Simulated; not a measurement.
# The cost of calculations on Ba2CeSnO6

The system is a crystal of composition Ba2CeSnO6. A relaxation of cell and atoms at the r²SCAN level (10 atoms, 6×6×6 k mesh) finished in 26 s, on 8 threads of an Arm Neoverse V2. Every run below took under a minute.

Starting cell: 10 atoms, space group Fm-3m, edges of 6.143 Å, angles of 60°, 16.39 Å³ per atom. Relaxations of cell and atoms, computed with an electronic-structure code. Settings: a 6×6×6 k mesh; no spin polarisation.

| Method | Basis | Relaxed volume (Å³/atom) | Gap (eV) | Wall time | Hardware | Notes |
| --- | --- | --- | --- | --- | --- | --- |
| PBE+U | PAW, 420 eV | 16.14 | 2.59 | 15 s | 8 threads, Arm Neoverse V1 | U = 3 eV on Ce |
| PBEsol | PAW, 420 eV | 15.54 | 2.45 | 15 s | 8 threads, Arm Neoverse V1 | also fields on a grid |
| r²SCAN | PAW, 500 eV | 15.74 | 2.63 | 26 s | 8 threads, Arm Neoverse V2 |  |

No ratio to PBE+U is drawn for r²SCAN, since the runs differ in hardware and settings.

The r²SCAN run was launched with `dft run input.yaml --threads 8 --pin off --max-ram 16384MiB --backend cpu --events-out ev --progress --plain --runs-dir out`.

Each time is the wall time of a single run on a shared host, where other jobs can slow it. The times of the program are those of a development build of December 2026. Gaps are read on the k mesh, which can miss the band edges. Results belong to these settings; their convergence is not shown here.
